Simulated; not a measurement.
# The cost of calculations on C2H3FSi

C2H3FSi has 7 atoms, and is taken here as neutral and with spin multiplicity 1. A run at the CCSD(T)/def2-TZVPP level (177 basis functions) finished in 39 s, on 2 threads of an Arm Neoverse V1. Every run below took under a minute.

Neighbour distances: Si–C 1.81 to 1.85 Å, C–C 1.34 Å, F–H 0.93 Å, C–H 1.08 to 1.09 Å. No bond of normal length joins C2H2Si and HF, which come within 2.07 Å. Single points, run with an electronic-structure code. Settings: def2-TZVPP (177 functions). Each run used 2 threads of an Arm Neoverse V1.
- PBE-D4: 1.7 s; energy −467.00851 hartree
- r²SCAN-D4: 3.5 s; energy −467.23007 hartree
- B3LYP-D4: 2.3 s; energy −467.38091 hartree
- PBE0-D4: 2.4 s; energy −467.03878 hartree, HOMO–LUMO gap 5.67 eV
- ωB97M-V: 7.5 s; energy −467.27509 hartree
- CCSD(T) (8 frozen orbitals): 39 s; energy −466.58156 hartree, correlation energy −0.73226 hartree

At the same numerical settings on the same kind of machine, r²SCAN-D4 took about 2.1 times as long as PBE-D4, ωB97M-V about 4.4 times and CCSD(T) about 23 times.

The CCSD(T) run was launched with `dft run in.yaml --threads 2 --pin off --events-out ev --progress --plain --max-ram 4352MiB`.

Times are wall-clock times, each measured once on a host shared with other jobs, which makes it rough. The times of the program are those of a development build of December 2026. Unless noted, its times include a search for a lower state from other starts. Results belong to these settings; their convergence is not shown here.
